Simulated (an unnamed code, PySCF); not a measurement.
# Timings for CF3NOZr: CCSD(T) and more

CF3NOZr (SMILES O=C=[N][Zr]([F])([F])[F]) has 7 atoms, and is taken here as neutral and with spin multiplicity 1. A run at the CCSD(T)/def2-TZVPP level (242 basis functions) needed 12 min in the unnamed code, on 4 threads of an AMD EPYC.

Neighbour distances: Zr–F 1.89 Å, Zr–N 2.03 Å, C–O 1.16 Å, C–N 1.20 Å. Single points, run with the unnamed code. Settings: core potential. Hardware for each run: 4 threads of an AMD EPYC.

| Method | Basis | Energy (hartree) | Correlation energy (hartree) | HOMO–LUMO gap (eV) | Dipole (D) | Wall time | Notes |
| --- | --- | --- | --- | --- | --- | --- | --- |
| LDA | def2-TZVPP (242 functions) | −511.90798 | – | 5.30 | – | 2.7 s |  |
| BLYP-D4 | def2-TZVPP (242 functions) | −515.16577 | – | 5.31 | – | 5.0 s |  |
| B97M-V | def2-TZVPP (242 functions) | −515.08736 | – | 5.91 | – | 14 s |  |
| r²SCAN-D4 | def2-TZVPP (242 functions) | −515.03783 | – | 5.84 | 0.44 | 9.6 s | also forces |
| CAM-B3LYP-D4 | def2-TZVPP (242 functions) | −515.05008 | – | 10.06 | – | 8.0 s |  |
| HSE06-D4 | def2-TZVPP (242 functions) | −514.70839 | – | 6.81 | – | 8.0 s |  |
| PBE0-D4 | def2-TZVPP (242 functions) | −514.72916 | – | 7.59 | – | 7.0 s |  |
| PBE-QIDH | def2-TZVPP (242 functions) | −514.60265 | – | – | – | 14 s | 6 frozen orbitals |
| MP2 | def2-QZVPP (423 functions) | −514.42276 | −1.81916 | – | – | 37 s | 6 frozen orbitals |
| RPA@PBE | def2-TZVPP (242 functions) | −514.91064 | −2.44968 | – | – | 14 s | 6 frozen orbitals |
| CCSD(T) | def2-TZVPP (242 functions) | −514.28201 | −1.70389 | – | – | 12 min | 6 frozen orbitals |

With matching settings and hardware, PBE-QIDH/def2-TZVPP took about 5.0 times as long as LDA/def2-TZVPP, RPA@PBE/def2-TZVPP about 5.1 times and CCSD(T)/def2-TZVPP about 270 times. No ratio to LDA/def2-TZVPP is drawn for r²SCAN-D4/def2-TZVPP or MP2/def2-QZVPP, since the runs differ in settings.

Neighbour distances: Zr–F 1.89 Å, Zr–N 2.03 Å, C–O 1.16 Å, C–N 1.20 Å. Single points with forces, run with PySCF 2.14.0. Settings: core potential. Each run used 1 thread of an Intel Xeon at 2.5 GHz (Skylake/Cascade Lake).

| Method | Basis | Energy (hartree) | Correlation energy (hartree) | HOMO–LUMO gap (eV) | Dipole (D) | Notes |
| --- | --- | --- | --- | --- | --- | --- |
| PBE | def2-SVP (115 functions) | −514.19611 | – | 5.33 | 0.30 |  |
| HF | def2-SVPD (166 functions) | −512.01352 | – | 14.02 | 0.47 |  |
| M06-2X | def2-SVPD (166 functions) | −514.38409 | – | 9.78 | 0.39 |  |
| MP2 | def2-SVPD (166 functions) | −513.34615 | −1.33263 | – | – | 6 frozen orbitals |

On like hardware and at like settings, MP2/def2-SVPD took about as long as M06-2X/def2-SVPD.

The CCSD(T)/def2-TZVPP run was launched with `dft run in.yaml --threads 4 --pin off --events-out ev --progress --plain --max-ram 10444MiB`.

Times are wall-clock times, each measured once on a shared host, where other jobs can slow it. The unnamed code was a development build of December 2026, and later builds may differ in speed. Unless noted, its times include a search for a lower state from other starts. Results belong to these settings; their convergence is not shown here.
